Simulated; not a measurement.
# What r²SCAN and CCSD(T) cost for C2FZn

C2FZn (SMILES [F][Zn-]1[C]=[C+]1) has 4 atoms, and is taken here as neutral and with spin multiplicity 2. A run at the CCSD(T)/def2-SVP level (73 basis functions) took 28 s, on 1 thread of an Arm Neoverse V2.

Neighbour distances: Zn–F 1.74 Å, Zn–C 2.05 Å, C–C 1.28 Å. Single points, computed with an electronic-structure code. Settings: unrestricted. Hardware for each run: 1 thread of an Arm Neoverse V2.
- PBE0 (def2-TZVPD, 165 functions; also forces): 17 s; energy −1954.93396 hartree, dipole 1.38 D
- MP2 (def2-TZVPP, 157 functions; 8 frozen orbitals): 31 s; energy −1954.26133 hartree, correlation energy −1.34315 hartree
- CCSD(T) (def2-SVP, 73 functions; 8 frozen orbitals): 28 s; energy −1953.24642 hartree, correlation energy −0.79500 hartree

No ratio to PBE0/def2-TZVPD is drawn for MP2/def2-TZVPP or CCSD(T)/def2-SVP, since the runs differ in settings.

Another geometry was used too. Neighbour distances: Zn–F 1.69 Å, Zn–C 2.02 Å, C–C 1.22 Å. Single point, computed with an electronic-structure code. Settings: def2-SVP (73 functions); unrestricted; no search from other starts. r²SCAN-D4 took 3.9 s on 1 thread of an Arm Neoverse V2. Result: energy −1954.79501 hartree.

The CCSD(T)/def2-SVP run was launched with `dft run input.yaml --threads 1 --pin off --max-ram 2610MiB --events-out events.jsonl --progress --plain --runs-dir runs`.

Each time is the wall time of a single run on a host shared with other jobs, which makes it rough. The times of the program are those of a development build of December 2026. Unless noted, its times include a search for a lower state from other starts. The results hold for the settings shown, and need not be converged.
